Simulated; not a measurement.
# What PBE and CCSD(T) cost for SiH4OBr

SiH4OBr has 7 atoms, and is taken here with a charge of +1 and with spin multiplicity 1. A run at the CCSD(T)/def2-TZVPP level (177 basis functions) needed 71 s, on 2 threads of an Arm Neoverse V1. Every run below took under five minutes.

Neighbour distances: Si–Br 2.35 Å, Si–O 1.95 Å, Br–H 1.53 Å, O–H 0.97 Å. Single points, run with an electronic-structure code. Settings: def2-TZVPP (177 functions). Each run used 2 threads of an Arm Neoverse V1.

| Method | Energy (hartree) | Correlation energy (hartree) | HOMO–LUMO gap (eV) | Wall time | Notes |
| --- | --- | --- | --- | --- | --- |
| PBE-D4 | −2940.27338 | – | – | 2.0 s |  |
| r²SCAN-D4 | −2940.79237 | – | – | 5.0 s |  |
| B3LYP-D4 | −2940.93223 | – | – | 3.1 s |  |
| PBE0-D4 | −2940.37392 | – | 2.79 | 3.1 s |  |
| ωB97M-V | −2940.66717 | – | – | 12 s |  |
| CCSD(T) | −2938.84216 | −0.73076 | – | 71 s | 15 frozen orbitals |

On like hardware and at like settings, r²SCAN-D4 took about 2.5 times as long as PBE-D4, ωB97M-V about 5.8 times and CCSD(T) about 36 times.

The CCSD(T) run was launched with `dft run in.yaml --threads 2 --pin off --events-out ev --progress --plain --max-ram 4352MiB`.

Each time is the wall time of a single run on a host shared with other jobs, which makes it rough. The times of the program are those of a development build of December 2026. Unless noted, its times include a search for a lower state from other starts. Results belong to these settings; their convergence is not shown here.
